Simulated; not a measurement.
# How long does HSE06 take for NaZn48O48?

The system is a supercell of composition NaZn48O48 with a charge of +1 per cell. A run at the HSE06 level (97 atoms, 1×1×1 shifted k mesh) took 77 s, on one NVIDIA H100 GPU and 4 threads of an AMD EPYC 7R13 (Zen 3).

Cell: 97 atoms, edges of 9.690, 11.189 and 10.429 Å, angles of 90°, 11.66 Å³ per atom. Single points with forces, populations and analysis of states, run with an electronic-structure code. Settings: a 1×1×1 shifted k mesh; no spin polarisation; symmetry off. Each run used one NVIDIA H100 GPU and 4 threads of an AMD EPYC 7R13 (Zen 3).

| Method | Basis | Gap (eV) | Largest force (eV/Å) | Wall time | Notes |
| --- | --- | --- | --- | --- | --- |
| r²SCAN | PAW, 500 eV | 2.15 | 0.073 | 9.7 s | also fields on a grid |
| HSE06 | PAW, 420 eV | 3.40 | 0.197 | 77 s |  |

No cost ratio is given, since the runs differ in settings.

The HSE06 run was launched with `dft run in.yaml --threads 4 --pin off --max-ram 42750MiB --runs-dir r --events-out ev --progress --plain --backend cuda --devices 0, --max-vram 37GiB`.

Times are wall-clock times, each measured once on a shared host, where other jobs can slow it. Other jobs may have used the GPU too. The times of the program are those of a development build of December 2026. Gaps lie between the cell's highest filled and lowest empty level on the k mesh. Results belong to these settings; their convergence is not shown here.
